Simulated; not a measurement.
# Zn12S12: results and run times by method

The system is a slab of composition Zn12S12. A run at the HSE06 level (24 atoms, 4×4×1 k mesh) finished in 5.8 min, on 8 threads of an Intel Xeon 6975P-C (Granite Rapids). Every run below took under ten minutes.

Cell: 24 atoms, edges of 6.305, 6.661 and 23.614 Å, angles of 90°. Single points with fields on a grid, run with an electronic-structure code. Settings: plane waves to 420 eV with PAW (an earlier set); no spin polarisation. Each run used 8 threads of an Intel Xeon 6975P-C (Granite Rapids).
- PBE (8×6×1 mesh; also forces): 34 s; gap 2.47 eV, largest force 0.010 eV/Å
- HSE06 (4×4×1 mesh): 5.8 min; gap 3.64 eV

No cost ratio is given, since the runs differ in settings.

Another structure of this composition, at the start: 24 atoms, edges of 6.219, 6.570 and 23.483 Å, angles of 90°. Relaxation of the atoms, computed with an electronic-structure code. Further output: fields on a grid. Settings: plane waves to 500 eV with PAW (an earlier set); a 6×6×1 k mesh; no spin polarisation. r²SCAN+rVV10 took 5.4 min on 4 threads of an Intel Xeon 6975P-C (Granite Rapids). Result: gap 3.10 eV.

The HSE06 run was launched with `dft run input.yaml --threads 8 --pin off --max-ram 22528MiB --backend cpu --events-out ev --progress --plain --runs-dir out`.

Each time is the wall time of a single run on a host shared with other jobs, which makes it rough. The times of the program are those of a development build of December 2026. Gaps lie between the cell's highest filled and lowest empty level on the k mesh. Results belong to these settings; their convergence is not shown here.
